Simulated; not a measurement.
What LDA and CCSD(T) cost for BN2

BN2 has 3 atoms, and is taken here as neutral and with spin multiplicity 2. A run at the CCSD(T)/def2-TZVPP level (93 basis functions) finished in 1.9 s, on 4 threads of an Arm Neoverse V2, building on an earlier run. Every run below took under ten seconds.

Neighbour distances: N–N 1.30 Å, B–N 1.42 Å. Single points, computed with an electronic-structure code. Settings: unrestricted. Each one ran with 4 threads of an Arm Neoverse V2.

Method     Basis                      Energy (hartree)  Correlation energy (hartree)  Wall time  Notes
LDA        def2-TZVP (93 functions)   −133.09312        –                             0.30 s     no search from other starts; started from an earlier run
BLYP-D4    def2-TZVP (93 functions)   −134.23054        –                             0.55 s     no search from other starts; started from an earlier run
r²SCAN-D4  def2-TZVP (93 functions)   −134.17795        –                             1.1 s      no search from other starts; started from an earlier run
HF         6-31G (27 functions)       −133.34895        –                             0.10 s     no search from other starts
B3LYP-D4   6-31G (27 functions)       −134.12258        –                             0.25 s     no search from other starts
BHLYP-D4   def2-TZVP (93 functions)   −134.17627        –                             0.75 s     no search from other starts; started from an earlier run
PBE0-D4    def2-TZVP (93 functions)   −134.09284        –                             1.1 s      started from an earlier run
PBE-QIDH   def2-TZVP (93 functions)   −134.06383        –                             0.95 s     3 frozen orbitals; no search from other starts; started from an earlier run
MP2        def2-TZVP (93 functions)   −133.94387        −0.43876                      0.30 s     3 frozen orbitals; no search from other starts; started from an earlier run
RPA@PBE    def2-TZVP (93 functions)   −134.17292        −0.69498                      0.65 s     3 frozen orbitals; no search from other starts; started from an earlier run
CCSD(T)    def2-TZVPP (93 functions)  −133.97508        −0.46998                      1.9 s      3 frozen orbitals; no search from other starts; started from an earlier run

No ratio to LDA/def2-TZVP is drawn for the higher levels, because of different settings or a start from an earlier run.

The CCSD(T)/def2-TZVPP run was launched with:
    dft run in.yaml --threads 4 --pin off --events-out ev --progress --plain --max-ram 3916MiB

Each time is the wall time of a single run on a host shared with other jobs, which makes it rough. The times of the program are those of a development build of December 2026. Unless noted, its times include a search for a lower state from other starts. Results belong to these settings; their convergence is not shown here.
